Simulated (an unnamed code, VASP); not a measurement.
# What PBE and G₀W₀+BSE@PBE cost for CaF2

The system is a crystal of composition CaF2. A run at the G₀W₀+BSE@PBE level (3 atoms, 3×3×4 k mesh) took 3.9 min in VASP, with 1 MPI rank on an Intel Xeon Platinum 8488C (Sapphire Rapids).

Cell: 3 atoms, space group P4/mmm, edges of 3.750, 3.750 and 3.023 Å, angles of 90°, 14.17 Å³ per atom. Single points, computed with VASP 6.6.1. Settings: no spin polarisation.

| Method | Basis | k mesh | Gap (eV) | Lowest direct exciton (eV) | Pressure (GPa) | Wall time | Hardware | Notes |
| --- | --- | --- | --- | --- | --- | --- | --- | --- |
| PBE | PAW (Ca_sv_GW, F_GW), 500 eV | 4×4×5 | 5.17 | – | – | 5.5 s | 1 MPI rank, Intel Xeon 6975P-C (Granite Rapids) | also forces and stress |
| r²SCAN | PAW (Ca_sv, F), 520 eV | 5×5×6 | 5.90 | – | −2.9 | 40 s | 1 MPI rank, Intel Xeon Platinum 8559C (Emerald Rapids) | also forces and stress |
| HF | PAW (Ca_sv, F), 520 eV | 4×4×5 | 17.51 | – | 0.5 | 28 min | 1 MPI rank, Intel Xeon Platinum 8375C (Ice Lake) | also forces and stress |
| HSE06 | PAW (Ca_sv, F), 520 eV | 4×4×6 | 7.47 | – | −1.7 | 38 min | 1 MPI rank, AMD EPYC 7R13 (Zen 3) | also forces, stress and fields on a grid |
| PBE0 | PAW (Ca_sv, F), 520 eV | 4×4×5 | 8.27 | – | −1.9 | 24 min | 1 MPI rank, AMD EPYC 7R13 (Zen 3) | also forces and stress |
| G₀W₀@PBE | PAW (Ca_sv_GW, F_GW), 520 eV | 4×4×5 | 9.52 | – | – | 34 min | 1 MPI rank, Intel Xeon Platinum 8488C (Sapphire Rapids) | 266 bands; screening to 260 eV; PRECFOCK = Fast |
| evGW@PBE | PAW (Ca_sv_GW, F_GW), 500 eV | 4×4×5 | 11.60 | – | – | 12 min | 1 MPI rank, Intel Xeon 6975P-C (Granite Rapids) | 138 bands; screening to 120 eV; 4 iterations; PRECFOCK = Fast |
| G₀W₀+BSE@PBE | PAW (Ca_sv_GW, F_GW), 500 eV | 3×3×4 | 9.68 | 8.35 | – | 3.9 min | 1 MPI rank, Intel Xeon Platinum 8488C (Sapphire Rapids) | 200 bands; screening to 120 eV; BSE over 3 filled and 6 empty bands; PRECFOCK = Fast in GW |

No ratio to PBE is drawn for the higher levels, since the runs differ in hardware or settings. The 9.52 eV of G₀W₀@PBE is a quasiparticle gap; its starting point has 5.16 eV. The exciton of G₀W₀+BSE@PBE is to be compared with that run's direct quasiparticle gap of 10.07 eV. The times of r²SCAN, HF, HSE06 and PBE0 include a first step with PBE, which took 12 s, 7.7 s, 9.2 s and 10 s. Of the 3.9 min for G₀W₀+BSE@PBE, the GW step itself took 2.9 min and the BSE step took 11 s.

The starting cell is the same as above. Relaxations of cell and atoms, computed with the unnamed code. Settings: no spin polarisation.

| Method | Basis | k mesh | Relaxed volume (Å³/atom) | Gap (eV) |
| --- | --- | --- | --- | --- |
| PBE | PAW, 420 eV | 7×7×9 | 14.13 | 5.22 |
| r²SCAN | PAW, 500 eV | 7×7×9 | 13.57 | 5.87 |
| HSE06 | PAW, 420 eV | 4×4×6 | 13.79 | 7.48 |

No ratio to PBE is drawn for r²SCAN or HSE06, since the runs differ in hardware and settings.

The cell is the same as at the start above. Single points, run with the unnamed code. Settings: no spin polarisation.

| Method | Basis | k mesh | Gap (eV) | Pressure (GPa) | Notes |
| --- | --- | --- | --- | --- | --- |
| PBE | all-electron LAPW | 4×4×5 | 5.16 | −0.2 | also forces and stress |
| G₀W₀@PBEsol | PAW, 420 eV | 4×4×6 | 9.51 | – | 314 empty bands; screening to 220 eV; contour deformation |

The 9.51 eV of G₀W₀@PBEsol is a quasiparticle gap; its starting point has 5.04 eV.

Each step of the G₀W₀+BSE@PBE run was launched with `mpirun -np 1 vasp_std > vasp.out`.

Each time is the wall time of a single run on a shared host, where other jobs can slow it. The unnamed code was a development build of December 2026. Gaps are read on the k mesh, which can miss the band edges. The results hold for the settings shown, and need not be converged.
